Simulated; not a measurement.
# BaPb26Se27 at 2 levels of theory: results, times and hardware

The system is a supercell of composition BaPb26Se27. A run at the r²SCAN level (54 atoms, 2×2×2 k mesh) took 2.0 min, on 4 threads of an Intel Xeon Platinum 8375C (Ice Lake).

Starting cell: 54 atoms, edges of 12.985 Å, angles of 60°, 28.67 Å³ per atom. Relaxation of the atoms, computed with an electronic-structure code. Further output: populations and field gradients. Settings: plane waves to 420 eV with PAW; a 2×2×2 k mesh; no spin polarisation. PBE took 2.3 min on 4 threads of an Intel Xeon Platinum 8375C (Ice Lake). Result: gap 0.45 eV.

Cell: 54 atoms, edges of 12.985 Å, angles of 60°, 28.67 Å³ per atom. Its atoms' positions may differ from those above. Single point with forces, stress, populations and field gradients, run with an electronic-structure code. Settings: plane waves to 500 eV with PAW; a 2×2×2 k mesh; no spin polarisation. r²SCAN took 2.0 min on 4 threads of an Intel Xeon Platinum 8375C (Ice Lake). Result: gap 0.72 eV, pressure 2.0 GPa, largest force 0.028 eV/Å.

The r²SCAN run was launched with `dft run input.yaml --threads 4 --pin off --max-ram 10240MiB --backend cpu --events-out ev --progress --plain --runs-dir out`.

Each time is the wall time of a single run on a host shared with other jobs, which makes it rough. The program was a development build of December 2026, and later builds may differ in speed. Gaps lie between the cell's highest filled and lowest empty level on the k mesh. Results belong to these settings; their convergence is not shown here.
